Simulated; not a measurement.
# Ge2H7OF at 2 levels of theory: results, times and hardware

Ge2H7OF has 11 atoms, and is taken here as neutral and with spin multiplicity 1. A geometry optimisation at the PBE0/def2-SVP level (127 basis functions) needed 43 s, on 4 threads of an Intel Xeon 6975P-C (Granite Rapids). Every run below took under a minute.

Neighbour distances at the start: Ge–F 1.75 Å, Ge–O 1.76 Å, Ge–H 1.53 to 1.55 Å, O–H 0.96 Å. No bond of normal length joins GeH3OF and GeH4, which come within 1.87 Å. Geometry optimisation, run with an electronic-structure code. Settings: def2-SVP (127 functions). PBE0 took 43 s on 4 threads of an Intel Xeon 6975P-C (Granite Rapids). Result: energy −4331.94338 hartree, dipole 1.54 D.

Neighbour distances at the start: Ge–F 1.76 Å, Ge–O 1.78 Å, Ge–H 1.53 to 1.55 Å, O–H 0.98 Å. No bond of normal length joins GeH3OF and GeH4, which come within 2.22 Å. Geometry optimisation, computed with an electronic-structure code. Settings: def2-SVP (127 functions). PBE-D4 took 9.3 s on 4 threads of an Arm Neoverse V2. Result: energy −4331.82795 hartree, dipole 1.92 D.

The PBE0 run was launched with `dft run input.yaml --threads 4 --pin off --max-ram 5120MiB --backend cpu --events-out ev --progress --plain --runs-dir out`.

Each time is the wall time of a single run on a host shared with other jobs, which makes it rough. The times of the program are those of a development build of December 2026. Unless noted, its times include a search for a lower state from other starts. The results hold for the settings shown, and need not be converged.
